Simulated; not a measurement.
# Timings for C6H6NPSi: r²SCAN, CCSD(T) and more

C6H6NPSi (SMILES N#Cc1ccpcc1[SiH3]) has 15 atoms, and is taken here as neutral and with spin multiplicity 1. A run at the CCSD(T)/def2-SVP level (164 basis functions) needed 1.9 min, on 2 threads of an Intel Xeon Platinum 8259CL (Cascade Lake). Every run below took under five minutes.

Neighbour distances include: C–P 1.74 Å, Si–C 1.90 Å, C–N 1.16 Å, C–C 1.39 to 1.43 Å. Single points, run with an electronic-structure code. Each run used 2 threads of an Intel Xeon Platinum 8259CL (Cascade Lake).
- MP2 (def2-TZVPP, 385 functions; 17 frozen orbitals): 57 s; energy −916.30268 hartree, correlation energy −1.38833 hartree
- CCSD(T) (def2-SVP, 164 functions; 17 frozen orbitals): 1.9 min; energy −915.62526 hartree, correlation energy −1.24820 hartree

No ratio is drawn from the two times, since the runs differ in settings.

Another geometry was used too. Neighbour distances include: C–P 1.74 Å, Si–C 1.90 Å, C–N 1.15 Å, C–C 1.37 to 1.41 Å. Single point, computed with an electronic-structure code. Settings: def2-SVP (164 functions); no search from other starts. r²SCAN-D4 took 6.3 s on 2 threads of an Intel Xeon Platinum 8259CL (Cascade Lake). Result: energy −917.18401 hartree, HOMO–LUMO gap 3.72 eV.

The CCSD(T)/def2-SVP run was launched with `dft run input.yaml --threads 2 --pin off --max-ram 5220MiB --events-out events.jsonl --progress --plain --runs-dir runs`.

Each time is the wall time of a single run on a host shared with other jobs, which makes it rough. The times of the program are those of a development build of December 2026. Unless noted, its times include a search for a lower state from other starts. The results hold for the settings shown, and need not be converged.
